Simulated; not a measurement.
# What LDA and CCSD(T) cost for C4H7N

C4H7N (SMILES CC1=CN1C) has 12 atoms, and is taken here as neutral and with spin multiplicity 1. A run at the CCSD(T)/def2-TZVPP level (253 basis functions) finished in 2.0 min, on 4 threads of an Arm Neoverse V1. Every run below took under five minutes.

Neighbour distances: C–N 1.46 to 1.49 Å, C–C 1.28 to 1.46 Å, C–H 1.07 to 1.10 Å. Single points, computed with an electronic-structure code. Hardware for each run: 4 threads of an Arm Neoverse V1.

| Method | Basis | Energy (hartree) | Correlation energy (hartree) | HOMO–LUMO gap (eV) | Dipole (D) | Wall time | Notes |
| --- | --- | --- | --- | --- | --- | --- | --- |
| LDA | def2-TZVPP (253 functions) | −209.42509 | – | 3.44 | – | 1.1 s |  |
| revPBE-D4 | def2-TZVPP (253 functions) | −211.31062 | – | 3.57 | – | 1.9 s |  |
| B97M-V | def2-TZVPP (253 functions) | −211.33615 | – | 4.17 | – | 6.5 s |  |
| r²SCAN-D4 | def2-TZVPP (253 functions) | −211.21188 | – | 3.97 | 1.84 | 3.9 s | also forces |
| HSE06-D4 | def2-TZVPP (253 functions) | −211.07707 | – | 5.06 | – | 2.5 s |  |
| PBE0-D4 | def2-TZVPP (253 functions) | −211.08987 | – | 5.85 | – | 2.2 s |  |
| r²SCANh-D4 | def2-TZVPP (253 functions) | −211.20157 | – | 4.83 | – | 3.9 s |  |
| PBE-QIDH | def2-TZVPP (253 functions) | −211.04743 | – | – | – | 5.0 s | 5 frozen orbitals |
| MP2 | aug-cc-pVTZ (391 functions) | −210.99602 | −0.97976 | – | – | 33 s | no frozen orbitals; scalar-relativistic; also forces |
| RPA@PBE | def2-TZVPP (253 functions) | −211.30406 | −1.41489 | – | – | 4.5 s | 5 frozen orbitals |
| CCSD(T) | def2-TZVPP (253 functions) | −210.88375 | −0.94748 | – | – | 2.0 min | 5 frozen orbitals |

On like hardware and at like settings, PBE-QIDH/def2-TZVPP took about 4.6 times as long as LDA/def2-TZVPP, RPA@PBE/def2-TZVPP about 4.1 times and CCSD(T)/def2-TZVPP about 110 times. No ratio to LDA/def2-TZVPP is drawn for r²SCAN-D4/def2-TZVPP or MP2/aug-cc-pVTZ, since the runs differ in settings.

The CCSD(T)/def2-TZVPP run was launched with `dft run in.yaml --threads 4 --pin off --events-out ev --progress --plain --max-ram 10444MiB`.

Times are wall-clock times, each measured once on a host shared with other jobs, which makes it rough. The program was a development build of December 2026, and later builds may differ in speed. Unless noted, its times include a search for a lower state from other starts. The results hold for the settings shown, and need not be converged.
